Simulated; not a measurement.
# C2H2Al2B: results and run times by method

C2H2Al2B has 7 atoms, and is taken here with a charge of −1 and with spin multiplicity 1. A run at the r²SCAN-D4/def2-SVPD level (124 basis functions) finished in 3.9 s, on 2 threads of an Arm Neoverse V1. Every run below took under ten seconds.

Neighbour distances include: Al–Al 2.67 Å, Al–C 1.93 to 2.22 Å, C–C 1.69 Å, B–C 1.46 to 1.55 Å. Single points, computed with an electronic-structure code. Each run used 2 threads of an Arm Neoverse V1.

| Method | Basis | Energy (hartree) | Wall time | Notes |
| --- | --- | --- | --- | --- |
| r²SCAN-D4 | def2-SVPD (124 functions) | −586.73728 | 3.9 s | no search from other starts |
| HF | STO-3G (35 functions) | −577.99702 | 0.54 s |  |

No cost ratio is given, since the runs differ in settings.

The r²SCAN-D4/def2-SVPD run was launched with `dft run input.yaml --threads 2 --pin off --max-ram 4350MiB --events-out events.jsonl --progress --plain --runs-dir runs`.

Times are wall-clock times, each measured once on a shared host, where other jobs can slow it. The program was a development build of December 2026, and later builds may differ in speed. Unless noted, its times include a search for a lower state from other starts. Results belong to these settings; their convergence is not shown here.
